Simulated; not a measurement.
# How long does CCSD(T) take for GaBSnNH3?

GaBSnNH3 has 7 atoms, and is taken here as neutral and with spin multiplicity 1. A run at the CCSD(T)/def2-SVP level (101 basis functions) needed 12 s, on 1 thread of an Intel Xeon 6975P-C (Granite Rapids). Every run below took under a minute.

Neighbour distances include: B–Sn 2.30 Å, Ga–N 1.95 Å, Ga–B 2.53 Å, B–N 1.39 Å. Single points, computed with an electronic-structure code. Settings: core potential. Hardware for each run: 1 thread of an Intel Xeon 6975P-C (Granite Rapids).

| Method | Basis | Energy (hartree) | Correlation energy (hartree) | Wall time | Notes |
| --- | --- | --- | --- | --- | --- |
| MP2 | def2-TZVPP (202 functions) | −2218.34933 | −0.82483 | 7.2 s | 15 frozen orbitals |
| CCSD(T) | def2-SVP (101 functions) | −2217.76954 | −0.59249 | 12 s | 15 frozen orbitals |

No ratio is drawn from the two times, since the runs differ in settings.

The CCSD(T)/def2-SVP run was launched with `dft run input.yaml --threads 1 --pin off --max-ram 2610MiB --events-out events.jsonl --progress --plain --runs-dir runs`.

Each time is the wall time of a single run on a shared host, where other jobs can slow it. The program was a development build of December 2026, and later builds may differ in speed. Unless noted, its times include a search for a lower state from other starts. The results hold for the settings shown, and need not be converged.
